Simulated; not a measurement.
# Timings for AlGeH5O2: HF and r²SCAN

AlGeH5O2 (SMILES [OH][AlH-]([OH])[GeH2+]) has 9 atoms, and is taken here as neutral and with spin multiplicity 1. A run at the r²SCAN-D4/def2-SVP level (103 basis functions) finished in 1.7 s, on 2 threads of an Intel Xeon at 2.7 GHz. Every run below took under ten seconds.

Neighbour distances include: Al–Ge 2.57 Å, Al–O 1.64 to 1.70 Å, Ge–H 1.58 to 1.59 Å, Al–H 1.51 Å. Single points, run with an electronic-structure code. Each run used 2 threads of an Intel Xeon at 2.7 GHz.

| Method | Basis | Energy (hartree) | Wall time | Notes |
| --- | --- | --- | --- | --- |
| r²SCAN-D4 | def2-SVP (103 functions) | −2472.38566 | 1.7 s | no search from other starts |
| HF | STO-3G (42 functions) | −2441.33147 | 0.24 s |  |

No ratio is drawn from the two times, since the runs differ in settings.

The r²SCAN-D4/def2-SVP run was launched with `dft run input.yaml --threads 2 --pin off --max-ram 4350MiB --events-out events.jsonl --progress --plain --runs-dir runs`.

Times are wall-clock times, each measured once on a shared host, where other jobs can slow it. The times of the program are those of a development build of December 2026. Unless noted, its times include a search for a lower state from other starts. Results belong to these settings; their convergence is not shown here.
